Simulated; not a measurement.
# How long does CCSD(T) take for C2H5GaO?

C2H5GaO (SMILES C=C[O][GaH2]) has 9 atoms, and is taken here as neutral and with spin multiplicity 1. A run at the CCSD(T)/def2-TZVPP level (211 basis functions) took 1.9 min, on 2 threads of an Arm Neoverse V2. Every run below took under five minutes.

Neighbour distances include: Ga–O 1.80 Å, C–O 1.34 Å, C–C 1.33 Å, Ga–H 1.55 to 1.56 Å. Single points, run with an electronic-structure code. Each one ran with 2 threads of an Arm Neoverse V2.

| Method | Basis | Energy (hartree) | Correlation energy (hartree) | HOMO–LUMO gap (eV) | Dipole (D) | Wall time | Notes |
| --- | --- | --- | --- | --- | --- | --- | --- |
| LDA | def2-TZVPP (211 functions) | −2075.02879 | – | 3.22 | – | 1.4 s |  |
| BLYP-D4 | def2-TZVPP (211 functions) | −2079.37701 | – | 3.17 | – | 2.3 s |  |
| B97M-V | def2-TZVPP (211 functions) | −2078.95583 | – | 3.51 | – | 12 s |  |
| r²SCAN-D4 | def2-TZVPP (211 functions) | −2079.24668 | – | 3.71 | 1.18 | 6.0 s | also forces |
| HSE06-D4 | def2-TZVPP (211 functions) | −2078.90325 | – | 4.39 | – | 3.5 s |  |
| LC-ωPBE | def2-TZVPP (211 functions) | −2078.99139 | – | 9.93 | – | 2.9 s |  |
| PBE0-D4 | def2-TZVPP (211 functions) | −2078.91236 | – | 5.15 | – | 3.2 s |  |
| PBE-QIDH | def2-TZVPP (211 functions) | −2078.54699 | – | – | – | 6.0 s | 12 frozen orbitals |
| MP2 | def2-QZVPP (410 functions) | −2077.93132 | −1.07716 | – | – | 23 s | 12 frozen orbitals |
| RPA@PBE | def2-TZVPP (211 functions) | −2078.00674 | −1.26794 | – | – | 5.5 s | 12 frozen orbitals |
| CCSD(T) | def2-TZVPP (211 functions) | −2077.65153 | −0.84553 | – | – | 1.9 min | 12 frozen orbitals |

At the same numerical settings on the same kind of machine, PBE-QIDH/def2-TZVPP took about 4.5 times as long as LDA/def2-TZVPP, RPA@PBE/def2-TZVPP about 4.1 times and CCSD(T)/def2-TZVPP about 86 times. No ratio to LDA/def2-TZVPP is drawn for r²SCAN-D4/def2-TZVPP or MP2/def2-QZVPP, since the runs differ in settings.

The CCSD(T)/def2-TZVPP run was launched with `dft run in.yaml --threads 2 --pin off --events-out ev --progress --plain --max-ram 4352MiB`.

Times are wall-clock times, each measured once on a shared host, where other jobs can slow it. The program was a development build of December 2026, and later builds may differ in speed. Unless noted, its times include a search for a lower state from other starts. Results belong to these settings; their convergence is not shown here.
